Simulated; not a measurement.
# Ba2SrP2 at 3 levels of theory: results, times and hardware

The system is a crystal of composition Ba2SrP2. A run at the r²SCAN level (10 atoms, 6×6×6 k mesh) took 44 s, on 1 thread of an AMD EPYC 9R45 (Zen 5).

Cell: 10 atoms, space group Ibam, edges of 8.266 Å, angles of 121°, 81.3° and 129.6°, 35.98 Å³ per atom. Single points with forces and stress, computed with an electronic-structure code. Settings: a 6×6×6 k mesh; no spin polarisation. Each one ran with 1 thread of an AMD EPYC 9R45 (Zen 5).
- PBE (plane waves to 420 eV with PAW; also bands on a path, DOS, Bader charges, populations and fields on a grid): 2.5 min; gap 0.63 eV, pressure 0.0 GPa, largest force 0.004 eV/Å
- r²SCAN (plane waves to 500 eV with PAW): 44 s; gap 0.87 eV, pressure 0.0 GPa, largest force 0.037 eV/Å

No cost ratio is given, since the runs differ in settings.

Starting cell: 10 atoms, space group Ibam, edges of 8.150 Å, angles of 120.8°, 80.8° and 130.3°, 34.17 Å³ per atom. Relaxation of cell and atoms, run with an electronic-structure code. Settings: plane waves to 500 eV with PAW; a 4×4×4 k mesh; no spin polarisation. r²SCAN+rVV10 took 3.2 min on 2 threads of an AMD EPYC 7R13 (Zen 3). Result: relaxed volume 35.21 Å³/atom, gap 0.80 eV.

The r²SCAN run was launched with `dft run input.yaml --threads 1 --pin off --max-ram 2560MiB --backend cpu --events-out ev --progress --plain --runs-dir out`.

Times are wall-clock times, each measured once on a shared host, where other jobs can slow it. The times of the program are those of a development build of December 2026. Gaps are read on the k mesh, which can miss the band edges. The results hold for the settings shown, and need not be converged.
